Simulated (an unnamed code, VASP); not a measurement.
# HF: results and run times by method

The system is a crystal of composition HF. A relaxation of cell and atoms at the r²SCAN+rVV10 level (2 atoms, 12×12×12 k mesh) needed 2.7 min in VASP, with 1 MPI rank on an Intel Xeon Platinum 8481C (Sapphire Rapids).

Starting cell: 2 atoms, space group F-43m, edges of 2.450 Å, angles of 60°, 5.20 Å³ per atom. Relaxation of cell and atoms, run with VASP 6.6.1. Settings: plane waves to 660 eV with PAW (F, H); a 12×12×12 k mesh; no spin polarisation. r²SCAN+rVV10 took 2.7 min with 1 MPI rank on an Intel Xeon Platinum 8481C (Sapphire Rapids). Result: relaxed volume 5.12 Å³/atom, gap 6.36 eV.

The time of r²SCAN+rVV10 includes a first relaxation with PBE, which took 12 s.

Starting cell: 2 atoms, space group F-43m, edges of 2.889 Å, angles of 60°, 8.53 Å³ per atom. Relaxation of cell and atoms, computed with the unnamed code. Further output: fields on a grid. Settings: plane waves to 420 eV with PAW; an 8×8×8 k mesh; no spin polarisation; PBEsol. Result: relaxed volume 5.20 Å³/atom, gap 5.50 eV.

Each step of the r²SCAN+rVV10 run was launched with `mpirun -np 1 vasp_std > vasp.out`.

Times are wall-clock times, each measured once on a shared host, where other jobs can slow it. The unnamed code was a development build of December 2026. Gaps are read on the k mesh, which can miss the band edges. Results belong to these settings; their convergence is not shown here.
